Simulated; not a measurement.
# C6Ga: results and run times by method

C6Ga has 7 atoms, and is taken here with a charge of +1 and with spin multiplicity 1. A run at the CCSD(T)/def2-TZVPP level (234 basis functions) finished in 4.9 min, on 4 threads of an Arm Neoverse N1, building on an earlier run. Every run below took under ten minutes.

Neighbour distances: Ga–C 2.27 Å, C–C 1.31 to 1.89 Å. Single points, run with an electronic-structure code. Settings: no search from other starts; started from an earlier run. Hardware for each run: 4 threads of an Arm Neoverse N1.

| Method | Basis | Energy (hartree) | Correlation energy (hartree) | HOMO–LUMO gap (eV) | Wall time | Notes |
| --- | --- | --- | --- | --- | --- | --- |
| PBE-D4 | def2-TZVP (234 functions) | −2152.41730 | – | 1.72 | 3.7 s |  |
| r²SCAN-D4 | def2-TZVP (234 functions) | −2152.82214 | – | 1.87 | 8.0 s |  |
| HF | def2-TZVP (234 functions) | −2149.92650 | – | 8.64 | 6.5 s |  |
| HSE06-D4 | def2-TZVP (234 functions) | −2152.42492 | – | 2.55 | 6.5 s |  |
| PBE0-D4 | def2-TZVP (234 functions) | −2152.43693 | – | 3.30 | 9.0 s | also forces |
| PBE-QIDH | def2-TZVP (234 functions) | −2152.03055 | – | – | 11 s | 15 frozen orbitals |
| MP2 | def2-TZVP (234 functions) | −2150.99379 | −1.06726 | – | 8.0 s | 15 frozen orbitals |
| RPA@PBE | def2-TZVP (234 functions) | −2151.47615 | −1.63900 | – | 8.5 s | 15 frozen orbitals |
| CCSD(T) | def2-TZVPP (234 functions) | −2151.06215 | −1.13562 | – | 4.9 min | 15 frozen orbitals |

No ratio to PBE-D4/def2-TZVP is drawn for the higher levels, because of different settings or a start from an earlier run.

The CCSD(T)/def2-TZVPP run was launched with `dft run in.yaml --threads 4 --pin off --events-out ev --progress --plain --max-ram 4787MiB`.

Times are wall-clock times, each measured once on a host shared with other jobs, which makes it rough. The program was a development build of December 2026, and later builds may differ in speed. The results hold for the settings shown, and need not be converged.
